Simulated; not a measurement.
# How long does r²SCAN take for ZnSiHOF?

ZnSiHOF has 5 atoms, and is taken here as neutral and with spin multiplicity 3, which need not be its ground state. A run at the r²SCAN-D4/def2-SVP level (82 basis functions) took 7.8 s, on 1 thread of an Arm Neoverse N1.

Neighbour distances include: Zn–Si 2.87 Å, Zn–O 1.91 Å, Si–F 1.68 Å, Si–O 1.59 Å. Single points, computed with an electronic-structure code. Settings: unrestricted. Each one ran with 1 thread of an Arm Neoverse N1.

| Method | Basis | Energy (hartree) | Wall time | Notes |
| --- | --- | --- | --- | --- |
| r²SCAN-D4 | def2-SVP (82 functions) | −2243.97933 | 7.8 s | no search from other starts |
| HF | STO-3G (38 functions) | −2215.53240 | 17 s |  |

No ratio is drawn from the two times, since the runs differ in settings. ⟨S²⟩ of the unrestricted determinant reaches 2.98, against 2.00 for a pure spin state.

The r²SCAN-D4/def2-SVP run was launched with `dft run input.yaml --threads 1 --pin off --max-ram 2610MiB --events-out events.jsonl --progress --plain --runs-dir runs`.

Times are wall-clock times, each measured once on a host shared with other jobs, which makes it rough. The times of the program are those of a development build of December 2026. Unless noted, its times include a search for a lower state from other starts. The results hold for the settings shown, and need not be converged.
